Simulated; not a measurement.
C5H3MoO5P at 8 levels of theory: results, times and hardware

C5H3MoO5P has 15 atoms, and is taken here as neutral and with spin multiplicity 1. A run at the CCSD(T)/def2-TZVPP level needed 41 s, on one NVIDIA H100 GPU and 4 threads of an AMD EPYC 7R13 (Zen 3).

Neighbour distances: Mo–P 2.50 Å, Mo–C 2.00 to 2.04 Å, C–O 1.14 to 1.15 Å, P–H 1.42 Å. Single points, computed with an electronic-structure code. Settings: def2-TZVPP; core potential. Hardware for each run: one NVIDIA H100 GPU and 4 threads of an AMD EPYC 7R13 (Zen 3).

Method     Energy (hartree)  Dipole (D)  Wall time  Notes
PBE-D4     −977.72538        3.80        4.7 s      also forces
r²SCAN-D4  −978.16919        3.96        6.0 s      also forces
B3LYP-D4   −978.49396        3.88        6.4 s      also forces
PBE0-D4    −977.66834        3.92        6.8 s      also forces
ωB97M-V    −978.15771        3.70        6.5 s      also forces
PBE-QIDH   −977.41122        –           5.9 s
MP2        −976.64776        –           7.1 s
CCSD(T)    −976.70413        –           41 s

No ratio to PBE-D4 is drawn for the higher levels, because of different settings or a GPU on a shared host.

Each time is the wall time of a single run on a host shared with other jobs, which makes it rough. Other jobs may have used the GPU too. The program was a development build of December 2026, and later builds may differ in speed. Unless noted, its times include a search for a lower state from other starts. Results belong to these settings; their convergence is not shown here.
